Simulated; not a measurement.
# C2H7BFN: results and run times by method

C2H7BFN (SMILES CBNCF) has 12 atoms, and is taken here as neutral and with spin multiplicity 1. A run at the CCSD(T)/def2-TZVPP level (253 basis functions) took 2.3 min, on 4 threads of an Arm Neoverse V1. Every run below took under five minutes.

Neighbour distances include: C–F 1.39 Å, C–N 1.41 Å, B–N 1.40 Å, B–C 1.56 Å. Single points, computed with an electronic-structure code. Hardware for each run: 4 threads of an Arm Neoverse V1.

| Method | Basis | Energy (hartree) | Correlation energy (hartree) | HOMO–LUMO gap (eV) | Dipole (D) | Wall time | Notes |
| --- | --- | --- | --- | --- | --- | --- | --- |
| PBE-D4 | def2-TZVPP (253 functions) | −259.70845 | – | 6.48 | 1.76 | 2.2 s | also forces |
| r²SCAN-D4 | def2-TZVPP (253 functions) | −259.88130 | – | 7.13 | 1.81 | 3.8 s | also forces |
| B3LYP-D4 | def2-TZVPP (253 functions) | −260.04606 | – | 8.38 | 1.83 | 3.6 s | also forces |
| PBE0-D4 | def2-TZVPP (253 functions) | −259.73237 | – | 8.85 | – | 2.2 s |  |
| ωB97X-V | def2-TZVPP (253 functions) | −259.94214 | – | 13.44 | – | 6.5 s |  |
| B2PLYP | def2-TZVPP (253 functions) | −259.82206 | – | – | – | 4.3 s | 5 frozen orbitals |
| MP2 | def2-QZVPP (495 functions) | −259.52527 | −0.97621 | – | – | 20 s | 5 frozen orbitals |
| CCSD(T) | def2-TZVPP (253 functions) | −259.51941 | −0.98238 | – | – | 2.3 min | 5 frozen orbitals |

On like hardware and at like settings, r²SCAN-D4/def2-TZVPP took about 1.7 times as long as PBE-D4/def2-TZVPP, and B3LYP-D4/def2-TZVPP about 1.6 times. No ratio to PBE-D4/def2-TZVPP is drawn for the other higher levels, since the runs differ in settings.

The CCSD(T)/def2-TZVPP run was launched with `dft run in.yaml --threads 4 --pin off --events-out ev --progress --plain --max-ram 10444MiB`.

Times are wall-clock times, each measured once on a shared host, where other jobs can slow it. The times of the program are those of a development build of December 2026. Unless noted, its times include a search for a lower state from other starts. Results belong to these settings; their convergence is not shown here.
